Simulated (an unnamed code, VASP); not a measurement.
# AlSi47C48H at 4 levels of theory: results, times and hardware

The system is a supercell of composition AlSi47C48H.

Cell: 97 atoms, edges of 9.234, 10.663 and 10.076 Å, angles of 90°, 10.23 Å³ per atom. Single points with forces and populations, run with the unnamed code. Settings: no spin polarisation. Hardware for each run: one NVIDIA H100 GPU and 4 threads of an AMD EPYC 7R13 (Zen 3).

| Method | Basis | k mesh | Gap (eV) | Largest force (eV/Å) | Wall time | Notes |
| --- | --- | --- | --- | --- | --- | --- |
| PBE | PAW, 420 eV | 1×1×1 shifted | 2.79 | 0.219 | 8.6 s | symmetry off; also analysis of states |
| PBEsol | PAW, 420 eV | 2×2×2 shifted | 2.67 | 0.032 | 4.3 s | also stress |
| r²SCAN | PAW, 500 eV | 1×1×1 shifted | 3.21 | 0.528 | 18 s | symmetry off; also analysis of states |

No ratio to PBE is drawn for r²SCAN, since the runs differ in settings.

The cell is the same as above. Single points with forces and stress, run with VASP 6.6.1. Settings: plane waves to 520 eV with PAW (Al, C, H, Si); a 1×1×1 k mesh; no spin polarisation.

| Method | Gap (eV) | Pressure (GPa) | Largest force (eV/Å) | Hardware | Notes |
| --- | --- | --- | --- | --- | --- |
| PBEsol | 2.08 | 1.7 | 0.443 | 1 MPI rank, AMD EPYC 7R13 (Zen 3) |  |
| HSE06 | 3.15 | −0.3 | 0.863 | 1 × NVIDIA H100 + 4 MPI ranks, AMD EPYC 7R13 (Zen 3) | PRECFOCK = Fast |

The gap is 1.07 eV wider with HSE06 than with PBEsol. HSE06 includes a first step with PBE.

Each step of the HSE06 run was launched with `mpirun -np 4 vasp_gam > vasp.out`.

Times are wall-clock times, each measured once on a host shared with other jobs, which makes it rough. Other jobs may have used the GPU too. The unnamed code was a development build of December 2026, and later builds may differ in speed. Gaps lie between the cell's highest filled and lowest empty level on the k mesh. The results hold for the settings shown, and need not be converged.
